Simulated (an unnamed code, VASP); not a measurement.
# The cost of calculations on TaPbN3

The system is a crystal of composition TaPbN3. A relaxation of cell and atoms at the r²SCAN+rVV10 level (5 atoms, 6×6×6 k mesh) took 19 s in the unnamed code, on 2 threads of an Arm Neoverse V2.

Starting cell: 5 atoms, space group Pm-3m, edges of 4.092 Å, angles of 90°, 13.71 Å³ per atom. Relaxation of cell and atoms, run with the unnamed code. Settings: plane waves to 500 eV with PAW; a 6×6×6 k mesh; no spin polarisation. r²SCAN+rVV10 took 19 s on 2 threads of an Arm Neoverse V2. Result: relaxed volume 13.68 Å³/atom, no gap.

The cell is the same as at the start above. Single point with fields on a grid, computed with VASP 6.6.1. Settings: plane waves to 600 eV with PAW (N, Pb_d, Ta_pv); a 6×6×6 k mesh; no spin polarisation; PBEsol. Result: no gap, pressure −0.1 GPa.

The r²SCAN+rVV10 run was launched with `dft run input.yaml --threads 2 --pin off --max-ram 2211MiB --backend cpu --events-out ev --progress --plain --runs-dir out`.

Times are wall-clock times, each measured once on a shared host, where other jobs can slow it. The times of the unnamed code are those of a development build of December 2026. Results belong to these settings; their convergence is not shown here.
